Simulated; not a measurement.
# The cost of calculations on C2H8AlGa

C2H8AlGa has 12 atoms, and is taken here with a charge of +1 and with spin multiplicity 2. A run at the CCSD(T)/def2-TZVPP level (264 basis functions) took 33 s, on one NVIDIA H100 GPU and 2 threads of an AMD EPYC 7R13 (Zen 3). Every run below took under five minutes.

Neighbour distances include: Ga–C 1.95 Å, Al–C 1.95 Å, Ga–H 1.57 Å, Al–H 1.59 Å. Single points, run with an electronic-structure code. Settings: unrestricted.

| Method | Basis | Energy (hartree) | Correlation energy (hartree) | Wall time | Hardware | Notes |
| --- | --- | --- | --- | --- | --- | --- |
| PBE-D4 | def2-TZVPP (264 functions) | −2247.44815 | – | 31 s | 2 threads, AMD EPYC 7R13 (Zen 3) |  |
| r²SCAN-D4 | def2-TZVPP (264 functions) | −2247.90524 | – | 29 s | 2 threads, AMD EPYC 7R13 (Zen 3) |  |
| B3LYP-D4 | def2-TZVPP (264 functions) | −2248.08605 | – | 29 s | 2 threads, AMD EPYC 7R13 (Zen 3) |  |
| PBE0-D4 | def2-TZVPP (264 functions) | −2247.52146 | – | 28 s | 2 threads, AMD EPYC 7R13 (Zen 3) |  |
| ωB97M-V | def2-TZVPP (264 functions) | −2247.79807 | – | 82 s | 2 threads, AMD EPYC 7R13 (Zen 3) |  |
| B2PLYP | def2-TZVPP (264 functions) | −2247.41895 | – | 54 s | 2 threads, AMD EPYC 7R13 (Zen 3) | 16 frozen orbitals |
| MP2 | def2-QZVPP (513 functions) | −2246.22212 | −0.90235 | 18 s | 1 × NVIDIA H100 + 2 threads, AMD EPYC 7R13 (Zen 3) | 16 frozen orbitals |
| CCSD(T) | def2-TZVPP (264 functions) | −2245.97295 | −0.70579 | 33 s | 1 × NVIDIA H100 + 2 threads, AMD EPYC 7R13 (Zen 3) | 16 frozen orbitals |

No ratio to PBE-D4/def2-TZVPP is drawn for the higher levels, because of different hardware or settings or searches for a lower state.

The CCSD(T)/def2-TZVPP run was launched with `dft run in.yaml --threads 2 --pin off --events-out ev --progress --plain --max-ram 32768MiB --backend cuda --devices 0, --max-vram 18GiB`.

Each time is the wall time of a single run on a host shared with other jobs, which makes it rough. Other jobs may have used the GPU too. The program was a development build of December 2026, and later builds may differ in speed. Unless noted, its times include a search for a lower state from other starts. Results belong to these settings; their convergence is not shown here.
